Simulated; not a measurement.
# Li2CdGeSe4 at 3 levels of theory: results, times and hardware

The system is a crystal of composition Li2CdGeSe4. A run at the r²SCAN level (8 atoms, 6×6×6 k mesh) needed 41 s, on 2 threads of an Arm Neoverse V2. Every run below took under five minutes.

Cell: 8 atoms, space group I-4, edges of 7.038 Å, angles of 130°, 130° and 73.4°, 24.97 Å³ per atom. Single points with forces and stress, computed with an electronic-structure code. Settings: a 6×6×6 k mesh; no spin polarisation. Each run used 2 threads of an Arm Neoverse V2.

| Method | Basis | Gap (eV) | Pressure (GPa) | Largest force (eV/Å) | Wall time | Notes |
| --- | --- | --- | --- | --- | --- | --- |
| PBE | PAW, 420 eV | 1.86 | 1.4 | 0.261 | 26 s | also bands on a path |
| r²SCAN | PAW, 500 eV | 2.29 | 0.0 | 0.002 | 41 s |  |

No cost ratio is given, since the runs differ in settings.

Starting cell: 8 atoms, space group I-4, edges of 6.985 Å, angles of 130°, 130° and 73.5°, 24.44 Å³ per atom. Relaxation of cell and atoms, computed with an electronic-structure code. Further output: fields on a grid. Settings: plane waves to 500 eV with PAW; a 6×6×6 k mesh; no spin polarisation. r²SCAN+rVV10 took 2.3 min on 4 threads of an Intel Xeon at 2.7 GHz. Result: relaxed volume 24.52 Å³/atom, gap 2.27 eV.

The r²SCAN run was launched with `dft run input.yaml --threads 2 --pin off --max-ram 3686MiB --backend cpu --events-out ev --progress --plain --runs-dir out`.

Times are wall-clock times, each measured once on a host shared with other jobs, which makes it rough. The times of the program are those of a development build of December 2026. Gaps are read on the k mesh, which can miss the band edges. Results belong to these settings; their convergence is not shown here.
